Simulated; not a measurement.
Timings for H4O: PBE, CCSD(T) and more

H4O (SMILES O.[H][H]) has 5 atoms, and is taken here as neutral and with spin multiplicity 1. A run at the CCSD(T)/def2-TZVPPD level (108 basis functions) finished in 0.90 s, on 2 threads of an AMD EPYC 9R45 (Zen 5). Every run below took under ten seconds.

Neighbour distances: O–H 0.96 Å, H–H 0.75 Å. No bond of normal length joins H2O and H2, which come within 2.56 Å. Single points, run with an electronic-structure code. Hardware for each run: 2 threads of an AMD EPYC 9R45 (Zen 5).

Method     Basis                        Energy (hartree)  Correlation energy (hartree)  HOMO–LUMO gap (eV)  Wall time  Notes
PBE-D4     def2-TZVPPD (108 functions)  −77.55116         –                             –                   0.20 s
revPBE-D4  def2-TZVPPD (108 functions)  −77.62229         –                             –                   0.20 s
B97M-V     def2-TZVPPD (108 functions)  −77.61275         –                             –                   0.65 s
r²SCAN-D4  def2-TZVPPD (108 functions)  −77.59755         –                             –                   0.35 s
HSE06-D4   def2-TZVPPD (108 functions)  −77.54906         –                             –                   0.30 s
PBE0-D4    def2-TZVPPD (108 functions)  −77.55312         –                             9.19                0.25 s
ωB97M-V    def2-TZVPPD (108 functions)  −77.59854         –                             –                   0.60 s
B2PLYP     def2-TZVPPD (108 functions)  −77.58699         –                             –                   0.40 s     1 frozen orbital
MP2        def2-QZVPPD (198 functions)  −77.51753         −0.31723                      –                   0.70 s     1 frozen orbital
CCSD(T)    def2-TZVPPD (108 functions)  −77.51397         −0.31738                      –                   0.90 s     1 frozen orbital

No ratio to PBE-D4/def2-TZVPPD is drawn for the higher levels, because of different settings or a very short run.

The CCSD(T)/def2-TZVPPD run was launched with:
    dft run in.yaml --threads 2 --pin off --events-out ev --progress --plain --max-ram 5222MiB

Times are wall-clock times, each measured once on a host shared with other jobs, which makes it rough. The times of the program are those of a development build of December 2026. Unless noted, its times include a search for a lower state from other starts. The results hold for the settings shown, and need not be converged.
